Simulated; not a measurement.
# Co2As at 4 levels of theory: results, times and hardware

The system is a crystal of composition Co2As. A run at the PBE0 level (3 atoms, 4×4×5 k mesh) needed 2.2 min, on 2 threads of an Intel Xeon at 2.7 GHz. Every run below took under five minutes.

Cell: 3 atoms, space group P-6m2, edges of 3.916, 3.916 and 2.760 Å, angles of 90°, 90° and 120°, 12.22 Å³ per atom. Single points with forces and stress, run with an electronic-structure code. Settings: spin-polarised.

| Method | Basis | k mesh | Gap (eV) | Pressure (GPa) | Net moment (μB) | Wall time | Hardware | Notes |
| --- | --- | --- | --- | --- | --- | --- | --- | --- |
| LDA | all-electron LAPW | 8×8×10 | none | −14.4 | 1.48 | 46 s | 4 threads, AMD EPYC 7R43 (Zen 3) |  |
| PBEsol | all-electron LAPW | 8×8×10 | none | −8.6 | 1.57 | 40 s | 4 threads, AMD EPYC 7R43 (Zen 3) |  |
| HF | PAW, 420 eV | 4×4×5 | none | 55.4 | 3.85 | 58 s | 1 × NVIDIA H100 + 2 threads, AMD EPYC 7R13 (Zen 3) | also fields on a grid |
| PBE0 | PAW, 420 eV | 4×4×5 | none | 2.4 | 2.95 | 2.2 min | 2 threads, Intel Xeon at 2.7 GHz | also fields on a grid |

No ratio to LDA is drawn for PBE0, since the runs differ in hardware and settings.

The PBE0 run was launched with `dft run input.yaml --threads 2 --pin off --max-ram 5632MiB --backend cpu --events-out ev --progress --plain --runs-dir out`.

Each time is the wall time of a single run on a shared host, where other jobs can slow it. Other jobs may have used the GPU too. The program was a development build of December 2026, and later builds may differ in speed. With spin, its times can include a search for a lower state. The 4×4×5 mesh is coarse, and a denser one would cost more. Some runs may not have reached the lowest state. The results hold for the settings shown, and need not be converged.
